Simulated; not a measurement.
# How long does r²SCAN take for GaSiNH6?

GaSiNH6 (SMILES [NH2][GaH2-][SiH2+]) has 9 atoms, and is taken here as neutral and with spin multiplicity 1. A run at the r²SCAN-D4/def2-SVP level (94 basis functions) finished in 3.9 s, on 2 threads of an AMD EPYC (Zen 3).

Neighbour distances include: Ga–Si 2.48 Å, Ga–N 1.81 Å, Ga–H 1.54 to 1.58 Å, Si–H 1.48 to 1.49 Å. Single points, run with an electronic-structure code. Hardware for each run: 2 threads of an AMD EPYC (Zen 3).
- r²SCAN-D4 (def2-SVP, 94 functions; no search from other starts): 3.9 s; energy −2272.18542 hartree
- HF (STO-3G, 38 functions): 0.96 s; energy −2243.64821 hartree

No cost ratio is given, since the runs differ in settings.

The r²SCAN-D4/def2-SVP run was launched with `dft run input.yaml --threads 2 --pin off --max-ram 4350MiB --events-out events.jsonl --progress --plain --runs-dir runs`.

Each time is the wall time of a single run on a shared host, where other jobs can slow it. The times of the program are those of a development build of December 2026. Unless noted, its times include a search for a lower state from other starts. The results hold for the settings shown, and need not be converged.
